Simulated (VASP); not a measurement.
# What PBE and r²SCAN cost for MgH4O2Cl2

The system is a disordered cell of composition MgH4O2Cl2. A run at the r²SCAN level (9 atoms, 4×5×4 shifted k mesh) took 7.5 min in VASP, with 1 MPI rank on an AMD EPYC 7R13 (Zen 3).

Cell: 9 atoms, edges of 4.739, 4.984 and 5.518 Å, angles of 107.1°, 82.8° and 95.6°, 13.71 Å³ per atom. Single point with forces and stress, run with VASP 6.6.1. Settings: plane waves to 520 eV with PAW (Cl, H, Mg, O); a 3×3×3 k mesh; no spin polarisation. PBE took 70 s with 1 MPI rank on an Intel Xeon Platinum 8559C (Emerald Rapids). Result: no gap, pressure −6.5 GPa, largest force 5.506 eV/Å.

The forces show that the atoms are well away from equilibrium.

Another structure of this composition: 9 atoms, edges of 5.663, 4.182 and 5.511 Å, angles of 78.8°, 105° and 94.1°, 13.73 Å³ per atom. Single point with forces and stress, run with VASP 6.6.1. Settings: plane waves to 580 eV with PAW (Cl, H, Mg, O); a 4×5×4 shifted k mesh; no spin polarisation. r²SCAN took 7.5 min with 1 MPI rank on an AMD EPYC 7R13 (Zen 3). Result: no gap, pressure −11.7 GPa, largest force 2.653 eV/Å.

The forces show that the atoms are well away from equilibrium. The time of r²SCAN includes a first step with PBE, which took 1.7 min. A busy host probably lengthened the run of r²SCAN.

Each step of the r²SCAN run was launched with `mpirun -np 1 vasp_std > vasp.out`.

Each time is the wall time of a single run on a host shared with other jobs, which makes it rough. Results belong to these settings; their convergence is not shown here.
